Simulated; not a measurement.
Timings for C2F2I2: wPBEh and r²SCAN

C2F2I2 (SMILES FC(I)=C(F)I) has 6 atoms, and is taken here as neutral and with spin multiplicity 3, which need not be its ground state. A run at the r²SCAN+rVV10/def2-SVP level (108 basis functions) needed 16 s, on 4 threads of an Arm Neoverse V1. Every run below took under a minute.

Neighbour distances: C–I 2.06 Å, C–F 1.32 Å, C–C 1.33 Å. Single point, computed with an electronic-structure code. Settings: def2-SVP (108 functions); unrestricted; core potential. r²SCAN+rVV10 took 16 s on 4 threads of an Arm Neoverse V1. Result: energy −870.89436 hartree.

Another geometry was used too. Neighbour distances: C–I 2.07 to 2.08 Å, C–F 1.35 to 1.45 Å, C–C 1.46 Å. The geometry need not be a minimum. Single point with forces, run with an electronic-structure code. Settings: def2-SVPD (156 functions); unrestricted; scalar-relativistic; core potential. wPBEh took 11 s on 4 threads of an Arm Neoverse V1. Result: energy −870.89164 hartree, dipole 0.61 D.

The r²SCAN+rVV10/def2-SVP run was launched with:
    dft run in.yaml --threads 4 --pin off --events-out ev --progress --plain --max-ram 10444MiB

Times are wall-clock times, each measured once on a shared host, where other jobs can slow it. The program was a development build of December 2026, and later builds may differ in speed. Unless noted, its times include a search for a lower state from other starts. The results hold for the settings shown, and need not be converged.
